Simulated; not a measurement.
# Timings for NiSi2: LDA, r²SCAN and more

The system is a periodic cell of composition NiSi2. A run at the r²SCAN level (36 atoms, 3×3×2 k mesh) finished in 16 s, on 8 threads of an Intel Xeon Platinum 8259CL (Cascade Lake).

Cell: 36 atoms, space group Fm-3m, edges of 7.697, 7.697 and 11.546 Å, angles of 60°, 13.44 Å³ per atom. Single points with forces and stress, run with an electronic-structure code. Settings: a 3×3×2 k mesh; no spin polarisation. Each one ran with 8 threads of an Intel Xeon Platinum 8259CL (Cascade Lake).

| Method | Basis | Gap (eV) | Pressure (GPa) | Wall time |
| --- | --- | --- | --- | --- |
| LDA | PAW (an earlier set), 420 eV | none | −7.3 | 8.0 s |
| PBEsol | PAW (an earlier set), 420 eV | none | −3.9 | 7.3 s |
| r²SCAN | PAW (an earlier set), 500 eV | none | −3.9 | 16 s |

No ratio to LDA is drawn for r²SCAN, since the runs differ in settings.

The r²SCAN run was launched with `dft run input.yaml --threads 8 --pin off --max-ram 19783MiB --backend cpu --events-out ev --progress --plain --runs-dir out`.

Each time is the wall time of a single run on a host shared with other jobs, which makes it rough. The program was a development build of December 2026, and later builds may differ in speed. The results hold for the settings shown, and need not be converged.
